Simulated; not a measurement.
# Li4S2 at 4 levels of theory: results, times and hardware

Li4S2 has 6 atoms, and is taken here with a charge of +1 and with spin multiplicity 2. A run at the CCSD(T)/def2-TZVPP level (160 basis functions) took 72 s, on 4 threads of an Arm Neoverse V1, building on an earlier run. Every run below took under five minutes.

Neighbour distances: Li–S 2.11 to 2.35 Å, Li–Li 2.54 to 2.55 Å. Single points, run with an electronic-structure code. Settings: unrestricted; no search from other starts; started from an earlier run. Each one ran with 4 threads of an Arm Neoverse V1.
- PBE-D4 (def2-TZVP, 130 functions): 2.6 s; energy −826.05170 hartree
- r²SCAN-D4 (def2-TZVP, 130 functions): 7.0 s; energy −826.41648 hartree
- PBE0-D4 (def2-TZVP, 130 functions): 5.5 s; energy −826.13293 hartree
- CCSD(T) (def2-TZVPP, 160 functions; 10 frozen orbitals): 72 s; energy −825.47390 hartree, correlation energy −0.55233 hartree

No ratio to PBE-D4/def2-TZVP is drawn for r²SCAN-D4/def2-TZVP, PBE0-D4/def2-TZVP or CCSD(T)/def2-TZVPP, because of different settings or a start from an earlier run.

The CCSD(T)/def2-TZVPP run was launched with `dft run in.yaml --threads 4 --pin off --events-out ev --progress --plain --max-ram 3916MiB`.

Each time is the wall time of a single run on a host shared with other jobs, which makes it rough. The program was a development build of December 2026, and later builds may differ in speed. The results hold for the settings shown, and need not be converged.
